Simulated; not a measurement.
# Be2ZnSe3 at 2 levels of theory: results, times and hardware

The system is a crystal of composition Be2ZnSe3. A run at the r²SCAN level (6 atoms, 8×8×8 k mesh) took 2.8 min, on 1 thread of an Intel Xeon at 2.5 GHz (Skylake/Cascade Lake). Every run below took under five minutes.

Starting cell: 6 atoms, space group Imm2, edges of 6.551 Å, angles of 146.4°, 60.2° and 131.6°, 19.23 Å³ per atom. Relaxation of cell and atoms, computed with an electronic-structure code. Settings: plane waves to 420 eV with PAW; an 8×8×8 k mesh; no spin polarisation. PBE took 4.6 min on 1 thread of an Intel Xeon at 2.5 GHz (Skylake/Cascade Lake). Result: relaxed volume 19.22 Å³/atom, gap 2.55 eV.

Another cell: 6 atoms, space group Imm2, edges of 6.557 Å, angles of 146.5°, 60.2° and 131.5°, 19.22 Å³ per atom. Single point with forces and stress, run with an electronic-structure code. Settings: plane waves to 500 eV with PAW; an 8×8×8 k mesh; no spin polarisation. r²SCAN took 2.8 min on 1 thread of an Intel Xeon at 2.5 GHz (Skylake/Cascade Lake). Result: gap 3.00 eV, pressure −1.3 GPa, largest force 0.171 eV/Å.

The r²SCAN run was launched with `dft run input.yaml --threads 1 --pin off --max-ram 2560MiB --backend cpu --events-out ev --progress --plain --runs-dir out`.

Each time is the wall time of a single run on a shared host, where other jobs can slow it. The program was a development build of December 2026, and later builds may differ in speed. Gaps are read on the k mesh, which can miss the band edges. Results belong to these settings; their convergence is not shown here.
